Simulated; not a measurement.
# Ti7Si3 at 2 levels of theory: results, times and hardware

Ti7Si3 has 10 atoms, and is taken here as neutral and with spin multiplicity 7, which need not be its ground state. A run at the PBE0-D4/def2-SVP level (271 basis functions) took 4.0 min, on 4 threads of an Arm Neoverse V2, building on an earlier run. Every run below took under ten minutes.

Neighbour distances: Ti–Ti 2.45 to 3.79 Å, Ti–Si 2.46 to 2.98 Å, Si–Si 2.46 to 2.49 Å. Single points, computed with an electronic-structure code. Settings: def2-SVP (271 functions); unrestricted; started from an earlier run. Each run used 4 threads of an Arm Neoverse V2.

| Method | Energy (hartree) | Dipole (D) | Wall time | Notes |
| --- | --- | --- | --- | --- |
| PBE-D4 | −6811.70183 | – | 4.9 min |  |
| PBE0-D4 | −6811.72769 | 5.97 | 4.0 min | no search from other starts; also forces |

No cost ratio is given, since the runs differ in settings. ⟨S²⟩ of the unrestricted determinant reaches 13.79, against 12.00 for a pure spin state.

The PBE0-D4 run was launched with `dft run in.yaml --threads 4 --pin off --events-out ev --progress --plain --max-ram 6963MiB`.

Each time is the wall time of a single run on a shared host, where other jobs can slow it. The program was a development build of December 2026, and later builds may differ in speed. Unless noted, its times include a search for a lower state from other starts. Results belong to these settings; their convergence is not shown here.
